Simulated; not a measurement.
# InSiH3OBrCl at 3 levels of theory: results, times and hardware

InSiH3OBrCl has 8 atoms, and is taken here as neutral and with spin multiplicity 1. A run at the CCSD(T)/def2-SVP level (123 basis functions) took 32 s, on 2 threads of an Intel Xeon Platinum 8259CL (Cascade Lake). Every run below took under a minute.

Neighbour distances include: In–O 2.10 Å, Si–Cl 2.13 Å, Si–O 1.61 Å, Br–H 1.45 Å. No bond of normal length joins HBr and InSiH2OCl, which come within 2.17 Å. Single points, run with an electronic-structure code. Settings: core potential. Each run used 2 threads of an Intel Xeon Platinum 8259CL (Cascade Lake).

| Method | Basis | Energy (hartree) | Correlation energy (hartree) | HOMO–LUMO gap (eV) | Dipole (D) | Wall time | Notes |
| --- | --- | --- | --- | --- | --- | --- | --- |
| PBE0 | def2-SVPD (171 functions) | −3589.91797 | – | 5.90 | 2.90 | 13 s | also forces |
| MP2 | def2-TZVPP (255 functions) | −3588.00445 | −1.11355 | – | – | 15 s | 24 frozen orbitals |
| CCSD(T) | def2-SVP (123 functions) | −3586.99574 | −0.78608 | – | – | 32 s | 24 frozen orbitals |

No ratio to PBE0/def2-SVPD is drawn for MP2/def2-TZVPP or CCSD(T)/def2-SVP, since the runs differ in settings.

The CCSD(T)/def2-SVP run was launched with `dft run input.yaml --threads 2 --pin off --max-ram 4350MiB --events-out events.jsonl --progress --plain --runs-dir runs`.

Each time is the wall time of a single run on a shared host, where other jobs can slow it. The program was a development build of December 2026, and later builds may differ in speed. Unless noted, its times include a search for a lower state from other starts. The results hold for the settings shown, and need not be converged.
